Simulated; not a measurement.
# C4H5FN: results and run times by method

C4H5FN (SMILES C[c+]1nc1CF) has 11 atoms, and is taken here with a charge of +1 and with spin multiplicity 1. A run at the CCSD(T)/def2-SVP level (109 basis functions) needed 15 s, on 2 threads of an Arm Neoverse V1. Every run below took under a minute.

Neighbour distances: C–F 1.35 Å, C–N 1.35 Å, C–C 1.38 to 1.47 Å, C–H 1.11 to 1.12 Å. Single points, computed with an electronic-structure code. Each run used 2 threads of an Arm Neoverse V1.
- MP2 (def2-TZVPP, 256 functions; 6 frozen orbitals): 6.9 s; energy −309.09384 hartree, correlation energy −1.04333 hartree
- CCSD(T) (def2-SVP, 109 functions; 6 frozen orbitals): 15 s; energy −308.59862 hartree, correlation energy −0.91475 hartree

No cost ratio is given, since the runs differ in settings.

Another geometry was used too. Neighbour distances: C–F 1.35 Å, C–N 1.33 to 1.34 Å, C–C 1.39 to 1.43 Å, C–H 1.09 to 1.11 Å. Single point, computed with an electronic-structure code. Settings: def2-SVP (109 functions); no search from other starts. r²SCAN-D4 took 2.0 s on 2 threads of an Arm Neoverse V1. Result: energy −309.24376 hartree.

The CCSD(T)/def2-SVP run was launched with `dft run input.yaml --threads 2 --pin off --max-ram 4350MiB --events-out events.jsonl --progress --plain --runs-dir runs`.

Times are wall-clock times, each measured once on a host shared with other jobs, which makes it rough. The program was a development build of December 2026, and later builds may differ in speed. Unless noted, its times include a search for a lower state from other starts. The results hold for the settings shown, and need not be converged.
